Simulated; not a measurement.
# B2Si2 at 11 levels of theory: results, times and hardware

B2Si2 has 4 atoms, and is taken here as neutral and with spin multiplicity 1. A run at the CCSD(T)/def2-TZVPP level (146 basis functions) needed 6.0 s, on 4 threads of an Arm Neoverse V2, building on an earlier run. Every run below took under ten seconds.

Neighbour distances: B–Si 1.93 to 1.95 Å, B–B 1.62 Å. Single points, run with an electronic-structure code. Settings: no search from other starts. Hardware for each run: 4 threads of an Arm Neoverse V2.

| Method | Basis | Energy (hartree) | Correlation energy (hartree) | HOMO–LUMO gap (eV) | Wall time | Notes |
| --- | --- | --- | --- | --- | --- | --- |
| PBE-D4 | def2-TZVP (136 functions) | −628.17427 | – | 0.65 | 0.75 s | started from an earlier run |
| revPBE-D4 | def2-TZVP (136 functions) | −628.42619 | – | 0.68 | 0.75 s | started from an earlier run |
| B97M-V | def2-TZVP (136 functions) | −628.42263 | – | 1.12 | 2.6 s | started from an earlier run |
| r²SCAN-D4 | def2-TZVP (136 functions) | −628.44568 | – | 0.92 | 1.9 s | started from an earlier run; also forces |
| HF | 6-31G (44 functions) | −626.92494 | – | 7.86 | 0.15 s |  |
| CAM-B3LYP-D4 | def2-TZVP (136 functions) | −628.49055 | – | 4.68 | 1.1 s | started from an earlier run |
| PBE0-D4 | def2-TZVP (136 functions) | −628.22280 | – | 2.39 | 0.90 s | started from an earlier run |
| r²SCANh-D4 | def2-TZVP (136 functions) | −628.43805 | – | 1.57 | 1.9 s | started from an earlier run |
| MP2 | def2-TZVP (136 functions) | −627.43835 | −0.38134 | – | 0.70 s | 12 frozen orbitals; started from an earlier run |
| RPA@PBE | def2-TZVP (136 functions) | −627.68630 | −0.67358 | – | 3.0 s | 12 frozen orbitals; started from an earlier run |
| CCSD(T) | def2-TZVPP (146 functions) | −627.49925 | −0.44215 | – | 6.0 s | 12 frozen orbitals; started from an earlier run |

No ratio to PBE-D4/def2-TZVP is drawn for the higher levels, because of different settings or a start from an earlier run.

The CCSD(T)/def2-TZVPP run was launched with `dft run in.yaml --threads 4 --pin off --events-out ev --progress --plain --max-ram 3916MiB`.

Each time is the wall time of a single run on a shared host, where other jobs can slow it. The program was a development build of December 2026, and later builds may differ in speed. The results hold for the settings shown, and need not be converged.
